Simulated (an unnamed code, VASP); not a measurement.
# What r²SCAN cost for Rb2ZnBr4

The system is a crystal of composition Rb2ZnBr4. A relaxation of cell and atoms at the r²SCAN+rVV10 level (7 atoms, 6×6×6 k mesh) finished in 2.5 h in VASP, with 1 MPI rank on an Intel Xeon (Emerald Rapids).

Starting cell: 7 atoms, space group I4/mmm, edges of 7.945 Å, angles of 133.1°, 133.1° and 68.4°, 37.48 Å³ per atom. Relaxation of cell and atoms, computed with VASP 6.6.1. Settings: plane waves to 550 eV with PAW (Br, Rb_sv, Zn); a 6×6×6 k mesh; no spin polarisation. r²SCAN+rVV10 took 2.5 h with 1 MPI rank on an Intel Xeon (Emerald Rapids). Result: relaxed volume 37.86 Å³/atom, gap 2.62 eV.

The time of r²SCAN+rVV10 includes a first relaxation with PBE, which took 47 min.

Starting cell: 7 atoms, space group I4/mmm, edges of 9.930 Å, angles of 148.3°, 148.3° and 45.4°, 38.44 Å³ per atom. Relaxation of cell and atoms, computed with the unnamed code. Settings: plane waves to 420 eV with PAW; a 6×6×6 k mesh; no spin polarisation; PBEsol. Result: relaxed volume 32.55 Å³/atom, gap 2.34 eV.

Each step of the r²SCAN+rVV10 run was launched with `mpirun -np 1 vasp_std > vasp.out`.

Times are wall-clock times, each measured once on a shared host, where other jobs can slow it. Gaps are read on the k mesh, which can miss the band edges. The results hold for the settings shown, and need not be converged.
